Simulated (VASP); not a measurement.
# InB3: results and run times by method

The system is a crystal of composition InB3. A run at the r²SCAN level (8 atoms, 6×6×5 k mesh) finished in 7.9 min in VASP, with 1 MPI rank on an Intel Xeon Platinum 8488C (Sapphire Rapids).

Starting cell: 4 atoms, space group C2/m, edges of 3.725, 3.725 and 5.842 Å, angles of 119.1°, 119.1° and 46.6°, 12.50 Å³ per atom. Relaxation of cell and atoms, run with VASP 6.6.1. Settings: plane waves to 500 eV with PAW (B, In_d); an 18×18×10 k mesh; no spin polarisation. PBE took 44 min with 1 MPI rank on an Intel Xeon. Result: relaxed volume 12.57 Å³/atom, no gap.

Another cell: 8 atoms, space group C2/m, edges of 4.784, 4.784 and 4.699 Å, angles of 80.4°, 80.4° and 119.9°, 10.99 Å³ per atom. Single point with forces and stress, computed with VASP 6.6.1. Settings: plane waves to 550 eV with PAW (B, In_d); a 6×6×5 k mesh; no spin polarisation. r²SCAN took 7.9 min with 1 MPI rank on an Intel Xeon Platinum 8488C (Sapphire Rapids). Result: no gap, pressure 107.1 GPa, largest force 10.874 eV/Å.

The forces show that the atoms are well away from equilibrium. The time of r²SCAN includes a first step with PBE, which took 2.4 min. A busy host probably lengthened the run of r²SCAN.

Each step of the r²SCAN run was launched with `mpirun -np 1 vasp_std > vasp.out`.

Times are wall-clock times, each measured once on a host shared with other jobs, which makes it rough. Results belong to these settings; their convergence is not shown here.
